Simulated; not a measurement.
What PBE and CCSDT(Q) cost for AlBH3

AlBH3 has 5 atoms, and is taken here with a charge of +1 and with spin multiplicity 3, which need not be its ground state. A run at the CCSDT(Q)/cc-pVTZ level (106 basis functions) took 9.5 s, on one NVIDIA H100 GPU and 2 threads of an AMD EPYC 7R13 (Zen 3). Every run below took under ten seconds.

Neighbour distances: Al–B 2.04 Å, Al–H 1.59 Å, B–H 1.19 Å. Single points, run with an electronic-structure code. Settings: cc-pVTZ (106 functions); unrestricted.

Method    Energy (hartree)  Correlation energy (hartree)  Wall time  Hardware                                            Notes
PBE       −268.39718        –                             2.1 s      1 × NVIDIA H100 + 2 threads, AMD EPYC 7R13 (Zen 3)
r²SCAN    −268.53983        –                             2.9 s      1 × NVIDIA H100 + 2 threads, AMD EPYC 7R13 (Zen 3)  also forces
HF        −267.89906        –                             3.0 s      1 thread, AMD EPYC 7R13 (Zen 3)
B3LYP     −268.61272        –                             2.4 s      1 × NVIDIA H100 + 2 threads, AMD EPYC 7R13 (Zen 3)
PBE0      −268.42466        –                             1.8 s      1 × NVIDIA H100 + 2 threads, AMD EPYC 7R13 (Zen 3)  also forces
ωB97X-V   −268.52568        –                             2.5 s      1 × NVIDIA H100 + 2 threads, AMD EPYC 7R13 (Zen 3)
B2PLYP    −268.42928        –                             2.0 s      1 × NVIDIA H100 + 2 threads, AMD EPYC 7R13 (Zen 3)  6 frozen orbitals
RPA@PBE   −268.20631        −0.34399                      3.5 s      1 × NVIDIA H100 + 2 threads, AMD EPYC 7R13 (Zen 3)  6 frozen orbitals
CCSD(T)   −268.06291        −0.16384                      6.0 s      1 × NVIDIA H100 + 2 threads, AMD EPYC 7R13 (Zen 3)  6 frozen orbitals; also forces
CCSDT(Q)  −268.06492        −0.16585                      9.5 s      1 × NVIDIA H100 + 2 threads, AMD EPYC 7R13 (Zen 3)  6 frozen orbitals

No ratio to PBE is drawn for the higher levels, because of different settings or searches for a lower state. CCSDT(Q) lies 2.01 millihartree below CCSD(T).

The CCSDT(Q) run was launched with:
    dft run in.yaml --threads 2 --pin off --events-out ev --progress --plain --max-ram 15360MiB --backend cuda --devices 0, --max-vram 18GiB

Times are wall-clock times, each measured once on a shared host, where other jobs can slow it. Other jobs may have used the GPU too. The program was a development build of December 2026, and later builds may differ in speed. Unless noted, its times include a search for a lower state from other starts. The results hold for the settings shown, and need not be converged.
